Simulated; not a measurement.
# C5H11AlO at 2 levels of theory: results, times and hardware

C5H11AlO (SMILES CC1CCC1[O][AlH2]) has 18 atoms, and is taken here as neutral and with spin multiplicity 1. A run at the r²SCAN-D4/def2-SVP level (157 basis functions) took 2.6 s, on 4 threads of an Arm Neoverse V1.

Neighbour distances include: Al–O 1.64 Å, C–O 1.39 Å, C–C 1.52 to 1.55 Å, Al–H 1.53 Å. Single points, computed with an electronic-structure code. Each one ran with 4 threads of an Arm Neoverse V1.
- r²SCAN-D4 (def2-SVP, 157 functions; no search from other starts): 2.6 s; energy −514.34118 hartree
- HF (STO-3G, 50 functions): 0.22 s; energy −506.31456 hartree

No ratio is drawn from the two times, since the runs differ in settings.

The r²SCAN-D4/def2-SVP run was launched with `dft run input.yaml --threads 4 --pin off --max-ram 7830MiB --events-out events.jsonl --progress --plain --runs-dir runs`.

Each time is the wall time of a single run on a shared host, where other jobs can slow it. The program was a development build of December 2026, and later builds may differ in speed. Unless noted, its times include a search for a lower state from other starts. The results hold for the settings shown, and need not be converged.
